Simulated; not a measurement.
# What PBE0 and CCSD(T) cost for C2H2LiNaSi

C2H2LiNaSi has 7 atoms, and is taken here as neutral and with spin multiplicity 1. A run at the CCSD(T)/def2-TZVP level (157 basis functions) finished in 29 s, on 2 threads of an Arm Neoverse V2. Every run below took under a minute.

Neighbour distances include: Na–Si 2.79 Å, Si–C 1.72 Å, Na–C 2.38 Å, Li–Si 2.54 Å. Single points, computed with an electronic-structure code. Each run used 2 threads of an Arm Neoverse V2.

| Method | Basis | Energy (hartree) | Correlation energy (hartree) | HOMO–LUMO gap (eV) | Dipole (D) | Wall time | Notes |
| --- | --- | --- | --- | --- | --- | --- | --- |
| PBE0 | def2-TZVPD (187 functions) | −536.37100 | – | 2.55 | 4.10 | 4.8 s | also forces |
| CCSD(T) | def2-TZVP (157 functions) | −535.81203 | −0.71516 | – | – | 29 s | 8 frozen orbitals |

No ratio is drawn from the two times, since the runs differ in settings.

The CCSD(T)/def2-TZVP run was launched with `dft run input.yaml --threads 2 --pin off --max-ram 4350MiB --events-out events.jsonl --progress --plain --runs-dir runs`.

Each time is the wall time of a single run on a shared host, where other jobs can slow it. The program was a development build of December 2026, and later builds may differ in speed. Unless noted, its times include a search for a lower state from other starts. The results hold for the settings shown, and need not be converged.
